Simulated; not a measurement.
VBr4: results and run times by method

VBr4 has 5 atoms, and is taken here as neutral and with spin multiplicity 2. A run at the PBE0-D4/def2-TZVPD level (276 basis functions) took 48 s, on 4 threads of an Intel Xeon 6975P-C (Granite Rapids). Every run below took under a minute.

Neighbour distances: V–Br 2.39 Å. Single points, computed with an electronic-structure code. Settings: def2-TZVPD (276 functions); unrestricted; no search from other starts. Each run used 4 threads of an Intel Xeon 6975P-C (Granite Rapids).

Method     Energy (hartree)  Wall time  Notes
PBE-D4     −11239.10012      11 s       started from an earlier run
r²SCAN-D4  −11240.76987      25 s       started from an earlier run
PBE0-D4    −11239.42894      48 s

No ratio to PBE-D4 is drawn for r²SCAN-D4 or PBE0-D4, because of different settings or a start from an earlier run.

The PBE0-D4 run was launched with:
    dft run in.yaml --threads 4 --pin off --events-out ev --progress --plain --max-ram 8704MiB

Each time is the wall time of a single run on a host shared with other jobs, which makes it rough. The program was a development build of December 2026, and later builds may differ in speed. Results belong to these settings; their convergence is not shown here.
